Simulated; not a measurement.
How long does CCSD(T) take for GaSi2H6I?

GaSi2H6I (SMILES [SiH3][SiH2][GaH][I]) has 10 atoms, and is taken here as neutral and with spin multiplicity 1. A run at the CCSD(T)/def2-SVP level (124 basis functions) needed 28 s, on 2 threads of an Arm Neoverse V1. Every run below took under a minute.

Neighbour distances include: Ga–I 2.54 Å, Ga–Si 2.42 Å, Si–Si 2.35 Å, Ga–H 1.57 Å. Single points, run with an electronic-structure code. Settings: core potential. Each one ran with 2 threads of an Arm Neoverse V1.

Method   Basis                       Energy (hartree)  Correlation energy (hartree)  HOMO–LUMO gap (eV)  Dipole (D)  Wall time  Notes
PBE0     def2-TZVPD (253 functions)  −2804.73225       –                             4.95                1.85        19 s       also forces
MP2      def2-TZVPP (266 functions)  −2802.31541       −0.97327                      –                   –           13 s       23 frozen orbitals
CCSD(T)  def2-SVP (124 functions)    −2801.47593       −0.59639                      –                   –           28 s       23 frozen orbitals

No ratio to PBE0/def2-TZVPD is drawn for MP2/def2-TZVPP or CCSD(T)/def2-SVP, since the runs differ in settings.

The CCSD(T)/def2-SVP run was launched with:
    dft run input.yaml --threads 2 --pin off --max-ram 4350MiB --events-out events.jsonl --progress --plain --runs-dir runs

Times are wall-clock times, each measured once on a host shared with other jobs, which makes it rough. The program was a development build of December 2026, and later builds may differ in speed. Unless noted, its times include a search for a lower state from other starts. The results hold for the settings shown, and need not be converged.
